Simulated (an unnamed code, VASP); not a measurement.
# B32As31O: results and run times by method

The system is a supercell of composition B32As31O with a charge of +1 per cell. A run at the HSE06 level (64 atoms, 1×1×1 shifted k mesh) needed 15 s in the unnamed code, on one NVIDIA GB200 GPU and 8 threads of an Arm Neoverse V2.

Cell: 64 atoms, edges of 9.536 Å, angles of 90°, 13.55 Å³ per atom. Single point with forces, populations and analysis of states, run with the unnamed code. Settings: plane waves to 420 eV with PAW; a 1×1×1 shifted k mesh; no spin polarisation; symmetry off. HSE06 took 15 s on one NVIDIA GB200 GPU and 8 threads of an Arm Neoverse V2. Result: gap 1.86 eV, largest force 0.090 eV/Å.

The cell is the same as above. Single point with forces and stress, run with VASP 6.6.1. Settings: plane waves to 520 eV with PAW (As, B, O); a 1×1×1 shifted k mesh; no spin polarisation; symmetry off; PBEsol. Result: largest force 0.109 eV/Å.

The HSE06 run was launched with `dft run in.yaml --threads 8 --pin off --max-ram 118750MiB --runs-dir r --events-out ev --progress --plain --backend cuda --devices 0, --max-vram 170GiB`.

Times are wall-clock times, each measured once on a shared host, where other jobs can slow it. Other jobs may have used the GPU too. The unnamed code was a development build of December 2026, and later builds may differ in speed. Gaps lie between the cell's highest filled and lowest empty level on the k mesh. The results hold for the settings shown, and need not be converged.
